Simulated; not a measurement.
RuBr3 at 8 levels of theory: results, times and hardware

RuBr3 has 4 atoms, and is taken here as neutral and with spin multiplicity 2. A run at the RPA@PBE/def2-TZVP level (184 basis functions) needed 12 s, on 4 threads of an Arm Neoverse V1, building on an earlier run. Every run below took under five minutes.

Neighbour distances: Ru–Br 2.35 Å. Single points, computed with an electronic-structure code. Settings: unrestricted; no search from other starts. Each one ran with 4 threads of an Arm Neoverse V1.

Method     Basis                      Energy (hartree)  Correlation energy (hartree)  Dipole (D)  Wall time  Notes
PBE-D4     def2-TZVP (184 functions)  −7816.33868       –                             –           14 s       core potential; started from an earlier run
r²SCAN-D4  def2-TZVP (184 functions)  −7817.45755       –                             –           33 s       core potential; started from an earlier run
HF         STO-3G (81 functions)      −12031.88238      –                             –           7.5 s
B3LYP-D4   def2-TZVP (184 functions)  −7817.57700       –                             –           22 s       core potential; started from an earlier run
PBE0-D4    def2-TZVP (184 functions)  −7816.54881       –                             –           19 s       core potential; started from an earlier run
ωB97M-V    def2-TZVP (184 functions)  −7816.91692       –                             0.61        2.3 min    core potential; started from an earlier run; also forces
MP2        def2-TZVP (184 functions)  −7812.70535       −1.26403                      –           13 s       27 frozen orbitals; core potential; started from an earlier run
RPA@PBE    def2-TZVP (184 functions)  −7813.20650       −1.87210                      –           12 s       27 frozen orbitals; core potential; started from an earlier run

No ratio to PBE-D4/def2-TZVP is drawn for the higher levels, because of different settings or a start from an earlier run. ⟨S²⟩ of the unrestricted determinant reaches 2.35, against 0.75 for a pure spin state.

The RPA@PBE/def2-TZVP run was launched with:
    dft run in.yaml --threads 4 --pin off --events-out ev --progress --plain --max-ram 4787MiB

Each time is the wall time of a single run on a shared host, where other jobs can slow it. The program was a development build of December 2026, and later builds may differ in speed. Results belong to these settings; their convergence is not shown here.
